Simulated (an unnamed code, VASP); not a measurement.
What r²SCAN cost for Rb2SiTe3

The system is a crystal of composition Rb2SiTe3. A relaxation of cell and atoms at the r²SCAN+rVV10 level (6 atoms, 4×6×4 k mesh) needed 6.0 min in the unnamed code, on 2 threads of an AMD EPYC 7R13 (Zen 3).

Starting cell: 6 atoms, space group Pm, edges of 5.259, 5.027 and 8.537 Å, angles of 90°, 86.3° and 90°, 37.54 Å³ per atom. Relaxation of cell and atoms, computed with the unnamed code. Settings: plane waves to 500 eV with PAW; a 4×6×4 k mesh; no spin polarisation. r²SCAN+rVV10 took 6.0 min on 2 threads of an AMD EPYC 7R13 (Zen 3). Result: relaxed volume 38.26 Å³/atom, no gap.

The cell is the same as at the start above. Single point with forces, stress and fields on a grid, computed with VASP 6.6.1. Settings: plane waves to 500 eV with PAW (Rb_sv, Si, Te); a 4×4×2 k mesh; no spin polarisation; PBEsol. Result: no gap, pressure 0.1 GPa, largest force 0.030 eV/Å.

The r²SCAN+rVV10 run was launched with:
    dft run input.yaml --threads 2 --pin off --max-ram 20275MiB --backend cpu --events-out ev --progress --plain --runs-dir out

Each time is the wall time of a single run on a host shared with other jobs, which makes it rough. The unnamed code was a development build of December 2026, and later builds may differ in speed. The results hold for the settings shown, and need not be converged.
